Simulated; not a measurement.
# BaIr3: results and run times by method

The system is a crystal of composition BaIr3. A run at the r²SCAN level (4 atoms, 8×8×8 k mesh) took 9.2 s, on 2 threads of an Arm Neoverse V1. Every run below took under ten seconds.

Cell: 4 atoms, space group Pm-3m, edges of 4.221 Å, angles of 90°, 18.80 Å³ per atom. Single points with forces, stress and populations, run with an electronic-structure code. Settings: an 8×8×8 k mesh; no spin polarisation. Each one ran with 2 threads of an Arm Neoverse V1.
- LDA (plane waves to 420 eV with PAW): 3.5 s; no gap, pressure −10.6 GPa
- PBEsol (plane waves to 420 eV with PAW): 3.5 s; no gap, pressure −7.4 GPa
- r²SCAN (plane waves to 500 eV with PAW; also fields on a grid): 9.2 s; no gap, pressure −1.9 GPa

No ratio to LDA is drawn for r²SCAN, since the runs differ in settings.

The r²SCAN run was launched with `dft run input.yaml --threads 2 --pin off --max-ram 2662MiB --backend cpu --events-out ev --progress --plain --runs-dir out`.

Each time is the wall time of a single run on a shared host, where other jobs can slow it. The times of the program are those of a development build of December 2026. The results hold for the settings shown, and need not be converged.
